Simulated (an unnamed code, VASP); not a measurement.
# Mg2HfSe4: results and run times by method

The system is a crystal of composition Mg2HfSe4. A relaxation of cell and atoms at the r²SCAN+rVV10 level (7 atoms, 6×6×6 k mesh) needed 2.0 min in the unnamed code, on 4 threads of an Arm Neoverse V1.

Starting cell: 7 atoms, space group I-4, edges of 7.093 Å, angles of 131.8°, 131.8° and 70.6°, 27.77 Å³ per atom. Relaxation of cell and atoms, run with the unnamed code. Settings: plane waves to 500 eV with PAW; a 6×6×6 k mesh; no spin polarisation. r²SCAN+rVV10 took 2.0 min on 4 threads of an Arm Neoverse V1. Result: relaxed volume 28.11 Å³/atom, gap 2.75 eV.

The cell is the same as at the start above. Single point with forces, stress and fields on a grid, computed with VASP 6.6.1. Settings: plane waves to 600 eV with PAW (Hf_pv, Mg, Se); a 6×6×6 k mesh; no spin polarisation; PBEsol. Result: gap 2.27 eV, pressure 0.0 GPa, largest force 0.020 eV/Å.

The r²SCAN+rVV10 run was launched with `dft run input.yaml --threads 4 --pin off --max-ram 4608MiB --backend cpu --events-out ev --progress --plain --runs-dir out`.

Times are wall-clock times, each measured once on a shared host, where other jobs can slow it. The unnamed code was a development build of December 2026, and later builds may differ in speed. Gaps are read on the k mesh, which can miss the band edges. The results hold for the settings shown, and need not be converged.
